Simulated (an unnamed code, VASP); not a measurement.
# What r²SCAN cost for Zr8

The system is a supercell of composition Zr8. A relaxation of the atoms and part of the cell at the r²SCAN+rVV10 level (8 atoms, 21×21×5 k mesh) finished in 98 s in the unnamed code, on 4 threads of an Intel Xeon 6975P-C (Granite Rapids).

Starting cell: 8 atoms, edges of 3.225, 3.225 and 20.664 Å, angles of 90°, 90° and 120°, 23.27 Å³ per atom. Relaxation of the atoms and part of the cell, run with the unnamed code. Further output: fields on a grid. Settings: plane waves to 500 eV with PAW (an earlier set); a 21×21×5 k mesh; no spin polarisation. r²SCAN+rVV10 took 98 s on 4 threads of an Intel Xeon 6975P-C (Granite Rapids). Result: relaxed volume 23.18 Å³/atom, no gap.

Another structure of this composition: 8 atoms, edges of 3.231, 3.231 and 20.674 Å, angles of 90°, 90° and 120°, 23.36 Å³ per atom. Single point with forces and stress, run with VASP 6.6.1. Settings: plane waves to 400 eV with PAW (Zr_sv); an 18×18×4 k mesh; no spin polarisation; PBE. Result: no gap, pressure −0.1 GPa.

The r²SCAN+rVV10 run was launched with `dft run input.yaml --threads 4 --pin off --max-ram 10240MiB --backend cpu --events-out ev --progress --plain --runs-dir out`.

Each time is the wall time of a single run on a shared host, where other jobs can slow it. The unnamed code was a development build of December 2026, and later builds may differ in speed. Results belong to these settings; their convergence is not shown here.
